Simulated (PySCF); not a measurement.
# What PBE0 and HSE06 cost for C5H11S

C5H11S (SMILES CCC([S-])CC) has 17 atoms, and is taken here with a charge of −1 and with spin multiplicity 1. An NMR calculation at the HSE06/pcSseg-1 level (164 basis functions) finished in 35 s in PySCF, on 1 thread of an Arm Neoverse V1. Every run below took under a minute.

Neighbour distances: C–S 1.81 Å, C–C 1.52 to 1.53 Å, C–H 1.09 to 1.10 Å. NMR calculations, computed with PySCF 2.14.0 (with in-house routines). Settings: pcSseg-1 (164 functions); density fitting. Hardware for each run: 1 thread of an Arm Neoverse V1.
- HSE06: 35 s; mean C shielding 152.3 ppm, mean H shielding 30.41 ppm, HOMO–LUMO gap 3.99 eV
- PBE0 (also field gradients and a triplet excitation): 21 s; mean C shielding 153.2 ppm, mean H shielding 30.42 ppm, HOMO–LUMO gap 4.77 eV

No ratio is drawn from the two times, since the runs differ in settings.

Each time is the wall time of a single run on a host shared with other jobs, which makes it rough. Results belong to these settings; their convergence is not shown here.
